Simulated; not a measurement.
# Timings for KH: PBE and r²SCAN

The system is a crystal of composition KH. A run at the r²SCAN level (8 atoms, 6×6×2 k mesh) finished in 9.6 s, on 2 threads of an Arm Neoverse V2. Every run below took under five minutes.

Cell: 8 atoms, space group P6_3mc, edges of 4.463, 4.463 and 13.724 Å, angles of 90°, 90° and 120°, 29.60 Å³ per atom. Single points with forces, stress and bands on a path, run with an electronic-structure code. Settings: a 6×6×2 k mesh; no spin polarisation. Each one ran with 2 threads of an Arm Neoverse V2.

| Method | Basis | Gap (eV) | Pressure (GPa) | Largest force (eV/Å) | Wall time |
| --- | --- | --- | --- | --- | --- |
| PBE | PAW, 420 eV | 3.60 | 0.1 | 0.008 | 3.8 s |
| r²SCAN | PAW, 500 eV | 3.90 | 0.0 | 0.001 | 9.6 s |

No cost ratio is given, since the runs differ in settings.

Starting cell: 8 atoms, space group P6_3mc, edges of 4.388, 4.388 and 13.762 Å, angles of 90°, 90° and 120°, 28.69 Å³ per atom. Relaxation of cell and atoms, computed with an electronic-structure code. Further output: fields on a grid. Settings: plane waves to 500 eV with PAW; a 6×6×2 k mesh; no spin polarisation. r²SCAN+rVV10 took 69 s on 4 threads of an Intel Xeon 6975P-C (Granite Rapids). Result: relaxed volume 25.67 Å³/atom, gap 3.65 eV.

The r²SCAN run was launched with `dft run input.yaml --threads 2 --pin off --max-ram 3686MiB --backend cpu --events-out ev --progress --plain --runs-dir out`.

Each time is the wall time of a single run on a host shared with other jobs, which makes it rough. The program was a development build of December 2026, and later builds may differ in speed. Gaps are read on the k mesh, which can miss the band edges. The results hold for the settings shown, and need not be converged.
